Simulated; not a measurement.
# Mg4H14S4: results and run times by method

Mg4H14S4 has 22 atoms, and is taken here with a charge of +1 and with spin multiplicity 2. A run at the HSE06-D4/def2-SVP level (214 basis functions) needed 17 s, on 4 threads of an Arm Neoverse V2, building on an earlier run. Every run below took under a minute.

Neighbour distances: Mg–S 2.56 to 2.91 Å, Mg–Mg 3.14 to 3.43 Å, S–H 1.35 to 1.36 Å, Mg–H 1.71 to 1.93 Å. Single points, run with an electronic-structure code. Settings: def2-SVP (214 functions); unrestricted; no search from other starts. Each one ran with 4 threads of an Arm Neoverse V2.

| Method | Energy (hartree) | Wall time | Notes |
| --- | --- | --- | --- |
| PBE-D4 | −2399.25787 | 11 s | started from an earlier run |
| HSE06-D4 | −2399.41350 | 17 s | started from an earlier run |
| PBE0-D4 | −2399.46636 | 20 s |  |

No ratio to PBE-D4 is drawn for HSE06-D4 or PBE0-D4, because of different settings or a start from an earlier run.

The HSE06-D4 run was launched with `dft run in.yaml --threads 4 --pin off --events-out ev --progress --plain --max-ram 4787MiB`.

Each time is the wall time of a single run on a shared host, where other jobs can slow it. The times of the program are those of a development build of December 2026. The results hold for the settings shown, and need not be converged.
